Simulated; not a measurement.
# GaCl2F: results and run times by method

GaCl2F has 4 atoms, and is taken here as neutral and with spin multiplicity 3, which need not be its ground state. A run at the PBE0-D4/def2-TZVP level (153 basis functions) took 8.5 s, on 4 threads of an Arm Neoverse V1. Every run below took under a minute.

Neighbour distances: Ga–Cl 2.11 Å, Ga–F 1.74 Å. Single points, run with an electronic-structure code. Settings: def2-TZVP (153 functions); unrestricted; no search from other starts. Hardware for each run: 4 threads of an Arm Neoverse V1.

| Method | Energy (hartree) | Wall time | Notes |
| --- | --- | --- | --- |
| PBE-D4 | −2944.37225 | 3.8 s | started from an earlier run |
| r²SCAN-D4 | −2945.00938 | 12 s | started from an earlier run |
| PBE0-D4 | −2944.46189 | 8.5 s |  |

No ratio to PBE-D4 is drawn for r²SCAN-D4 or PBE0-D4, because of different settings or a start from an earlier run.

The PBE0-D4 run was launched with `dft run in.yaml --threads 4 --pin off --events-out ev --progress --plain --max-ram 3916MiB`.

Times are wall-clock times, each measured once on a shared host, where other jobs can slow it. The times of the program are those of a development build of December 2026. Results belong to these settings; their convergence is not shown here.
